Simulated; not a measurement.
# Timings for CH4SSn: r²SCAN, CCSD(T) and more

CH4SSn (SMILES [CH3][SnH]=[S]) has 7 atoms, and is taken here as neutral and with spin multiplicity 1. A run at the CCSD(T)/def2-TZVP level (142 basis functions) needed 46 s, on 1 thread of an Arm Neoverse V1. Every run below took under a minute.

Neighbour distances: Sn–S 2.24 Å, Sn–C 2.22 Å, Sn–H 1.79 Å, C–H 1.09 Å. Single points, run with an electronic-structure code. Each run used 1 thread of an Arm Neoverse V1.
- r²SCAN-D4 (def2-SVP, 78 functions; no search from other starts; core potential): 2.2 s; energy −652.86230 hartree
- HF (STO-3G, 45 functions): 0.54 s; energy −6396.17271 hartree

No cost ratio is given, since the runs differ in settings.

Another geometry was used too. Neighbour distances: Sn–S 2.27 Å, Sn–C 2.20 Å, Sn–H 1.75 Å, C–H 1.10 to 1.11 Å. Single point, computed with an electronic-structure code. Settings: def2-TZVP (142 functions); core potential. CCSD(T) (10 frozen orbitals) took 46 s on 1 thread of an Arm Neoverse V1. Result: energy −651.80844 hartree, correlation energy −0.71241 hartree.

The CCSD(T)/def2-TZVP run was launched with `dft run input.yaml --threads 1 --pin off --max-ram 2610MiB --events-out events.jsonl --progress --plain --runs-dir runs`.

Times are wall-clock times, each measured once on a host shared with other jobs, which makes it rough. The program was a development build of December 2026, and later builds may differ in speed. Unless noted, its times include a search for a lower state from other starts. Results belong to these settings; their convergence is not shown here.
